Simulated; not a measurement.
# C2HFMgO at 2 levels of theory: results, times and hardware

C2HFMgO (SMILES F[C+]1[CH]2[O][Mg-]12) has 6 atoms, and is taken here as neutral and with spin multiplicity 1. A run at the r²SCAN-D4/def2-SVP level (79 basis functions) took 2.7 s, on 2 threads of an Intel Xeon at 2.5 GHz (Skylake/Cascade Lake). Every run below took under ten seconds.

Neighbour distances include: Mg–O 1.88 Å, Mg–C 2.05 to 2.26 Å, C–F 1.35 Å, C–O 1.31 Å. Single points, run with an electronic-structure code. Each one ran with 2 threads of an Intel Xeon at 2.5 GHz (Skylake/Cascade Lake).
- r²SCAN-D4 (def2-SVP, 79 functions; no search from other starts): 2.7 s; energy −451.47131 hartree
- HF (STO-3G, 30 functions): 0.37 s; energy −444.28425 hartree

No ratio is drawn from the two times, since the runs differ in settings.

The r²SCAN-D4/def2-SVP run was launched with `dft run input.yaml --threads 2 --pin off --max-ram 4350MiB --events-out events.jsonl --progress --plain --runs-dir runs`.

Times are wall-clock times, each measured once on a shared host, where other jobs can slow it. The times of the program are those of a development build of December 2026. Unless noted, its times include a search for a lower state from other starts. Results belong to these settings; their convergence is not shown here.
